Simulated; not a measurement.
# The cost of calculations on NaScTe2

The system is a crystal of composition NaScTe2. A relaxation of cell and atoms at the r²SCAN level (8 atoms, 6×6×1 k mesh) finished in 1.7 min, on 1 thread of an Arm Neoverse V2.

Starting cell: 8 atoms, space group P6_3/mmc, edges of 3.871, 3.871 and 17.323 Å, angles of 90°, 90° and 120°, 28.09 Å³ per atom. Relaxations of cell and atoms, run with an electronic-structure code. Settings: a 6×6×1 k mesh; no spin polarisation.
- PBE (plane waves to 420 eV with PAW): 41 s on 1 thread of an Arm Neoverse V1; relaxed volume 29.68 Å³/atom, gap 0.62 eV
- r²SCAN (plane waves to 500 eV with PAW): 1.7 min on 1 thread of an Arm Neoverse V2; relaxed volume 29.35 Å³/atom, gap 0.94 eV

No ratio is drawn from the two times, since the runs differ in hardware and settings.

The r²SCAN run was launched with `dft run input.yaml --threads 1 --pin off --max-ram 3072MiB --backend cpu --events-out ev --progress --plain --runs-dir out`.

Times are wall-clock times, each measured once on a host shared with other jobs, which makes it rough. The program was a development build of December 2026, and later builds may differ in speed. Gaps are read on the k mesh, which can miss the band edges. The results hold for the settings shown, and need not be converged.
